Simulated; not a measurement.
# How long does B3LYP take for SiH6SO?

SiH6SO has 9 atoms, and is taken here as neutral and with spin multiplicity 1. A geometry optimisation at the B3LYP/def2-SVP level (80 basis functions) took 68 s, on 1 thread of an Arm Neoverse V1.

Neighbour distances at the start: Si–S 2.17 Å, S–H 1.35 Å, Si–H 1.48 to 1.49 Å, O–H 0.97 to 0.99 Å. No bond of normal length joins SiH4S and H2O, which come within 2.06 Å. Geometry optimisation, computed with an electronic-structure code. Settings: def2-SVP (80 functions). B3LYP took 68 s on 1 thread of an Arm Neoverse V1. Result: energy −766.29432 hartree, dipole 3.13 D.

Neighbour distances at the start: Si–S 2.17 Å, S–H 1.35 Å, Si–H 1.49 Å, O–H 0.97 Å. No bond of normal length joins SiH4S and H2O, which come within 2.62 Å. Geometry optimisation, run with an electronic-structure code. Settings: def2-SVP (80 functions). r²SCAN took 41 s on 2 threads of an Arm Neoverse V2. Result: energy −766.15675 hartree, dipole 0.95 D.

The B3LYP run was launched with `dft run input.yaml --threads 1 --pin off --max-ram 2048MiB --backend cpu --events-out ev --progress --plain --runs-dir out`.

Times are wall-clock times, each measured once on a host shared with other jobs, which makes it rough. The program was a development build of December 2026, and later builds may differ in speed. Unless noted, its times include a search for a lower state from other starts. Results belong to these settings; their convergence is not shown here.
